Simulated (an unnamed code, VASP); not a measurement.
CsCu2Br3: results and run times by method

The system is a crystal of composition CsCu2Br3. A relaxation of cell and atoms at the r²SCAN+rVV10 level (6 atoms, 6×6×2 k mesh) took 91 s in the unnamed code, on 2 threads of an Arm Neoverse V1.

Starting cell: 6 atoms, space group P-3m1, edges of 4.000, 4.000 and 10.534 Å, angles of 90°, 90° and 120°, 24.33 Å³ per atom. Relaxation of cell and atoms, run with the unnamed code. Further output: fields on a grid. Settings: plane waves to 500 eV with PAW; a 6×6×2 k mesh; no spin polarisation. r²SCAN+rVV10 took 91 s on 2 threads of an Arm Neoverse V1. Result: relaxed volume 25.03 Å³/atom, gap 1.08 eV.

The cell is the same as at the start above. Single point with forces, stress and fields on a grid, computed with VASP 6.6.1. Settings: plane waves to 600 eV with PAW (Br, Cs_sv, Cu); a 6×6×2 k mesh; no spin polarisation. PBEsol result: gap 0.65 eV, pressure 0.1 GPa, largest force 0.010 eV/Å.

A busy host probably lengthened the run of PBEsol.

The r²SCAN+rVV10 run was launched with:
    dft run input.yaml --threads 2 --pin off --max-ram 2211MiB --backend cpu --events-out ev --progress --plain --runs-dir out

Each time is the wall time of a single run on a host shared with other jobs, which makes it rough. The times of the unnamed code are those of a development build of December 2026. Gaps are read on the k mesh, which can miss the band edges. The results hold for the settings shown, and need not be converged.
